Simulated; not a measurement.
# SiNH3BrCl at 11 levels of theory: results, times and hardware

SiNH3BrCl (SMILES N[SiH](Cl)Br) has 7 atoms, and is taken here as neutral and with spin multiplicity 1. A run at the CCSD(T)/def2-TZVPP level (205 basis functions) finished in 84 s, on 4 threads of an Arm Neoverse V1. Every run below took under five minutes.

Neighbour distances include: Si–Br 2.23 Å, Si–Cl 2.04 Å, Si–N 1.69 Å, Si–H 1.47 Å. Single points, computed with an electronic-structure code. Each run used 4 threads of an Arm Neoverse V1.

| Method | Basis | Energy (hartree) | Correlation energy (hartree) | HOMO–LUMO gap (eV) | Dipole (D) | Wall time | Notes |
| --- | --- | --- | --- | --- | --- | --- | --- |
| LDA | def2-TZVPP (205 functions) | −3373.92820 | – | 5.95 | – | 1.1 s |  |
| BLYP-D4 | def2-TZVPP (205 functions) | −3380.60225 | – | 5.99 | – | 1.8 s |  |
| B97M-V | def2-TZVPP (205 functions) | −3379.92795 | – | 6.82 | – | 8.0 s |  |
| r²SCAN-D4 | def2-TZVPP (205 functions) | −3380.49445 | – | 6.75 | 2.36 | 4.7 s | also forces |
| HSE06-D4 | def2-TZVPP (205 functions) | −3379.95179 | – | 7.60 | – | 3.1 s |  |
| PBE0 | def2-TZVPP (205 functions) | −3379.95838 | – | – | – | 2.2 s |  |
| r²SCANh-D4 | def2-TZVPP (205 functions) | −3380.48862 | – | 7.59 | – | 5.5 s |  |
| PBE-QIDH | def2-TZVPP (205 functions) | −3379.47788 | – | – | – | 4.6 s | 20 frozen orbitals |
| MP2 | def2-QZVPP (376 functions) | −3378.47317 | −1.16042 | – | – | 15 s | 20 frozen orbitals |
| RPA@PBE | def2-TZVPP (205 functions) | −3378.44984 | −1.26399 | – | – | 3.3 s | 20 frozen orbitals |
| CCSD(T) | def2-TZVPP (205 functions) | −3378.10189 | −0.86338 | – | – | 84 s | 20 frozen orbitals |

On like hardware and at like settings, PBE-QIDH/def2-TZVPP took about 4.2 times as long as LDA/def2-TZVPP, RPA@PBE/def2-TZVPP about 3.0 times and CCSD(T)/def2-TZVPP about 76 times. No ratio to LDA/def2-TZVPP is drawn for r²SCAN-D4/def2-TZVPP or MP2/def2-QZVPP, since the runs differ in settings.

The CCSD(T)/def2-TZVPP run was launched with `dft run in.yaml --threads 4 --pin off --events-out ev --progress --plain --max-ram 10444MiB`.

Times are wall-clock times, each measured once on a shared host, where other jobs can slow it. The times of the program are those of a development build of December 2026. Unless noted, its times include a search for a lower state from other starts. The results hold for the settings shown, and need not be converged.
